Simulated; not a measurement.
C3H7NO3Si: results and run times by method

C3H7NO3Si (SMILES C=NC(O[SiH3])OC=O) has 15 atoms, and is taken here as neutral and with spin multiplicity 1. A run at the r²SCAN-D4/def2-SVP level (151 basis functions) needed 2.2 s, on 4 threads of an Arm Neoverse V1. Every run below took under ten seconds.

Neighbour distances include: Si–O 1.63 Å, C–O 1.19 to 1.43 Å, C–N 1.25 to 1.42 Å, Si–H 1.45 to 1.46 Å. Single points, run with an electronic-structure code. Hardware for each run: 4 threads of an Arm Neoverse V1.

Method     Basis                     Energy (hartree)  Wall time  Notes
r²SCAN-D4  def2-SVP (151 functions)  −687.81329        2.2 s      no search from other starts
HF         STO-3G (51 functions)     −677.11176        0.22 s

No cost ratio is given, since the runs differ in settings.

The r²SCAN-D4/def2-SVP run was launched with:
    dft run input.yaml --threads 4 --pin off --max-ram 7830MiB --events-out events.jsonl --progress --plain --runs-dir runs

Each time is the wall time of a single run on a shared host, where other jobs can slow it. The times of the program are those of a development build of December 2026. Unless noted, its times include a search for a lower state from other starts. The results hold for the settings shown, and need not be converged.
